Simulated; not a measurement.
# Timings for CH3OS: PBE, CCSD(T) and more

CH3OS (SMILES O[CH-]S) has 6 atoms, and is taken here with a charge of −1 and with spin multiplicity 1. A run at the CCSD(T)/def2-TZVPPD level (179 basis functions) needed 32 s, on 2 threads of an Arm Neoverse V2. Every run below took under a minute.

Neighbour distances include: C–S 1.84 Å, C–O 1.46 Å, S–H 1.35 Å, O–H 0.96 Å. Single points, computed with an electronic-structure code. Settings: def2-TZVPPD (179 functions). Each run used 2 threads of an Arm Neoverse V2.

| Method | Energy (hartree) | Correlation energy (hartree) | HOMO–LUMO gap (eV) | Wall time | Notes |
| --- | --- | --- | --- | --- | --- |
| PBE-D4 | −513.04610 | – | – | 1.5 s |  |
| r²SCAN-D4 | −513.25057 | – | – | 3.5 s |  |
| B3LYP-D4 | −513.36947 | – | – | 2.1 s |  |
| PBE0-D4 | −513.07383 | – | 3.02 | 2.0 s |  |
| ωB97M-V | −513.27433 | – | – | 7.0 s |  |
| CCSD(T) | −512.65362 | −0.66909 | – | 32 s | 7 frozen orbitals |

At the same numerical settings on the same kind of machine, r²SCAN-D4 took about 2.3 times as long as PBE-D4, ωB97M-V about 4.7 times and CCSD(T) about 21 times. The highest filled level lies above zero in at least one run, where the extra charge is then held only by the finite basis.

The CCSD(T) run was launched with `dft run in.yaml --threads 2 --pin off --events-out ev --progress --plain --max-ram 4352MiB`.

Times are wall-clock times, each measured once on a shared host, where other jobs can slow it. The program was a development build of December 2026, and later builds may differ in speed. Unless noted, its times include a search for a lower state from other starts. Results belong to these settings; their convergence is not shown here.
